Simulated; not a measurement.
# Timings for Si2OClF2: HF and r²SCAN

Si2OClF2 (SMILES F[Si]1(F)O[Si]1Cl) has 6 atoms, and is taken here as neutral and with spin multiplicity 2. A run at the r²SCAN-D4/def2-SVP level (96 basis functions) took 3.6 s, on 2 threads of an Intel Xeon Platinum 8488C (Sapphire Rapids). Every run below took under ten seconds.

Neighbour distances: Si–Cl 2.02 Å, Si–Si 2.31 Å, Si–F 1.60 Å, Si–O 1.66 to 1.69 Å. Single points, computed with an electronic-structure code. Settings: unrestricted. Each run used 2 threads of an Intel Xeon Platinum 8488C (Sapphire Rapids).
- r²SCAN-D4 (def2-SVP, 96 functions; no search from other starts): 3.6 s; energy −1313.51037 hartree
- HF (STO-3G, 42 functions): 0.75 s; energy −1295.74727 hartree

No ratio is drawn from the two times, since the runs differ in settings.

The r²SCAN-D4/def2-SVP run was launched with `dft run input.yaml --threads 2 --pin off --max-ram 4350MiB --events-out events.jsonl --progress --plain --runs-dir runs`.

Times are wall-clock times, each measured once on a shared host, where other jobs can slow it. The times of the program are those of a development build of December 2026. Unless noted, its times include a search for a lower state from other starts. Results belong to these settings; their convergence is not shown here.
